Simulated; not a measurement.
W18CuS36: results and run times by method

The system is a supercell of composition W18CuS36. A run at the HSE06 level (55 atoms, 1×1×1 shifted k mesh) finished in 68 s, on one NVIDIA H100 GPU and 2 threads of an AMD EPYC 7R13 (Zen 3), building on an earlier run. Every run below took under five minutes.

Cell: 55 atoms, edges of 9.381, 9.381 and 12.165 Å, angles of 90°, 90° and 120°, 16.86 Å³ per atom. Single points with forces, run with an electronic-structure code. Settings: a 1×1×1 shifted k mesh; spin-polarised; total moment held. Hardware for each run: one NVIDIA H100 GPU and 2 threads of an AMD EPYC 7R13 (Zen 3).

Method  Basis                         Gap (eV)  Largest force (eV/Å)  Net moment (μB)  Wall time  Notes
LDA     PAW (an earlier set), 420 eV  0.04      0.458                 1.00             8.1 s
PBE     PAW (an earlier set), 550 eV  0.07      0.027                 1.00             6.2 s
r²SCAN  PAW (an earlier set), 500 eV  0.11      0.313                 1.00             15 s
HSE06   PAW (an earlier set), 420 eV  –         0.572                 –                68 s       started from an earlier run; also populations, field gradients and analysis of states

No ratio to PBE is drawn for r²SCAN or HSE06, since the runs differ in settings. At one k point in this cell, the results of HSE06 may be off.

Times are wall-clock times, each measured once on a shared host, where other jobs can slow it. Other jobs may have used the GPU too. The times of the program are those of a development build of December 2026. With spin, its times can include a search for a lower state. Gaps lie between the cell's highest filled and lowest empty level on the k mesh. The 1×1×1 mesh is coarse, and a denser one would cost more. Results belong to these settings; their convergence is not shown here.
